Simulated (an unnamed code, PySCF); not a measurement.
# The cost of calculations on C3H4FN

C3H4FN (SMILES [H]N=CC=CF) has 9 atoms, and is taken here as neutral and with spin multiplicity 1. An NMR calculation at the PBE0/pcSseg-1 level (105 basis functions) finished in 13 s in PySCF, on 1 thread of an Intel Xeon Platinum 8259CL (Cascade Lake).

Neighbour distances include: C–F 1.34 Å, C–N 1.26 Å, C–C 1.33 to 1.45 Å, N–H 1.02 Å. NMR calculations with field gradients, computed with PySCF 2.14.0 (with in-house routines). Settings: density fitting. Each one ran with 1 thread of an Intel Xeon Platinum 8259CL (Cascade Lake).
- OLYP (def2-SVP, 90 functions; also a triplet excitation): 11 s; mean C shielding 54.1 ppm, mean H shielding 23.72 ppm, HOMO–LUMO gap 3.83 eV
- PBE0 (pcSseg-1, 105 functions; also fields on a grid): 13 s; mean C shielding 34.9 ppm, mean H shielding 23.32 ppm, HOMO–LUMO gap 6.39 eV
- ωB97X (6-311G**, 114 functions; continuum solvent, acetonitrile): 12 s; mean C shielding 41.1 ppm, mean H shielding 23.83 ppm, HOMO–LUMO gap 10.87 eV

No ratio to OLYP/def2-SVP is drawn for PBE0/pcSseg-1 or ωB97X/6-311G**, since the runs differ in settings.

Another geometry was used too. Neighbour distances include: C–F 1.34 Å, C–N 1.26 Å, C–C 1.33 to 1.47 Å, N–H 1.02 Å. Single point, computed with the unnamed code. Settings: def2-SVP (90 functions); no search from other starts. r²SCAN-D4 result: energy −270.91534 hartree.

The r²SCAN-D4/def2-SVP run was launched with `dft run input.yaml --threads 2 --pin off --max-ram 4350MiB --events-out events.jsonl --progress --plain --runs-dir runs`.

Each time is the wall time of a single run on a host shared with other jobs, which makes it rough. The unnamed code was a development build of December 2026. The results hold for the settings shown, and need not be converged.
